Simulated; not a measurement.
What PBEsol and HSE06 cost for LiSi17N24

The system is a supercell of composition LiSi17N24. A run at the HSE06 level (42 atoms, 1×1×1 shifted k mesh) took 3.1 min, on 7 threads of an Arm Neoverse V2. Every run below took under five minutes.

Starting cell: 42 atoms, edges of 7.625, 7.625 and 8.731 Å, angles of 90°, 90° and 120°, 10.47 Å³ per atom. Relaxation of the atoms, computed with an electronic-structure code. Further output: populations. Settings: plane waves to 420 eV with PAW; a 1×1×1 shifted k mesh; spin-polarised; symmetry off. PBEsol took 40 s on 7 threads of an Arm Neoverse V2. Result: gap 0.30 eV, net moment 1.00 μB.

Cell: 42 atoms, edges of 7.625, 7.625 and 8.731 Å, angles of 90°, 90° and 120°, 10.47 Å³ per atom. Its atoms' positions may differ from those above. Single point with forces, populations and analysis of states, run with an electronic-structure code. Settings: plane waves to 420 eV with PAW; a 1×1×1 shifted k mesh; spin-polarised; symmetry off. HSE06 took 3.1 min on 7 threads of an Arm Neoverse V2. Result: gap 0.94 eV, largest force 1.794 eV/Å, net moment 1.00 μB.

At one k point in this cell, the results of HSE06 may be off. The forces show that the atoms are well away from equilibrium.

The HSE06 run was launched with:
    dft run in.yaml --threads 7 --pin off --max-ram 13300MiB --runs-dir r --events-out ev --progress --plain

Times are wall-clock times, each measured once on a host shared with other jobs, which makes it rough. The program was a development build of December 2026, and later builds may differ in speed. With spin, its times can include a search for a lower state. Gaps lie between the cell's highest filled and lowest empty level on the k mesh. The 1×1×1 mesh is coarse, and a denser one would cost more. Some runs may not have reached the lowest state. The results hold for the settings shown, and need not be converged.
